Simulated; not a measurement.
Ge2Si: results and run times by method

Ge2Si has 3 atoms, and is taken here with a charge of −1 and with spin multiplicity 4, which need not be its ground state. A run at the CCSD(T)/def2-TZVPPD level (156 basis functions) needed 47 s, on 4 threads of an Arm Neoverse V1, building on an earlier run. Every run below took under a minute.

Neighbour distances: Ge–Ge 2.69 Å, Ge–Si 2.34 Å. Single points, computed with an electronic-structure code. Settings: unrestricted; no search from other starts. Hardware for each run: 4 threads of an Arm Neoverse V1.

Method        Basis                        Energy (hartree)  Correlation energy (hartree)  Wall time  Notes
PBE-D4        def2-TZVPD (151 functions)   −4442.72763       –                             2.7 s      started from an earlier run
revPBE-D4     def2-TZVPD (151 functions)   −4443.12645       –                             2.9 s      started from an earlier run
r²SCAN-D4     def2-TZVPD (151 functions)   −4443.44412       –                             9.0 s      started from an earlier run
HF            6-31G (67 functions)         −4438.90683       –                             1.2 s
CAM-B3LYP-D4  def2-TZVPD (151 functions)   −4443.71551       –                             13 s       started from an earlier run
LC-ωPBE       def2-TZVPD (151 functions)   −4442.79665       –                             9.0 s      started from an earlier run
PBE0-D4       def2-TZVPD (151 functions)   −4442.84642       –                             7.0 s      started from an earlier run
B2PLYP        def2-TZVPD (151 functions)   −4442.62413       –                             9.0 s      23 frozen orbitals; started from an earlier run
MP2           def2-TZVPD (151 functions)   −4440.18062       −0.54394                      6.5 s      23 frozen orbitals; started from an earlier run
RPA@PBE       def2-TZVPD (151 functions)   −4440.44960       −0.87967                      4.0 s      23 frozen orbitals; started from an earlier run
CCSD(T)       def2-TZVPPD (156 functions)  −4440.23355       −0.59676                      47 s       23 frozen orbitals; started from an earlier run

No ratio to PBE-D4/def2-TZVPD is drawn for the higher levels, because of different settings or a start from an earlier run. The highest filled level lies above zero in at least one run, where the extra charge is then held only by the finite basis. ⟨S²⟩ of the unrestricted determinant reaches 4.20, against 3.75 for a pure spin state.

The CCSD(T)/def2-TZVPPD run was launched with:
    dft run in.yaml --threads 4 --pin off --events-out ev --progress --plain --max-ram 3916MiB

Times are wall-clock times, each measured once on a shared host, where other jobs can slow it. The times of the program are those of a development build of December 2026. The results hold for the settings shown, and need not be converged.
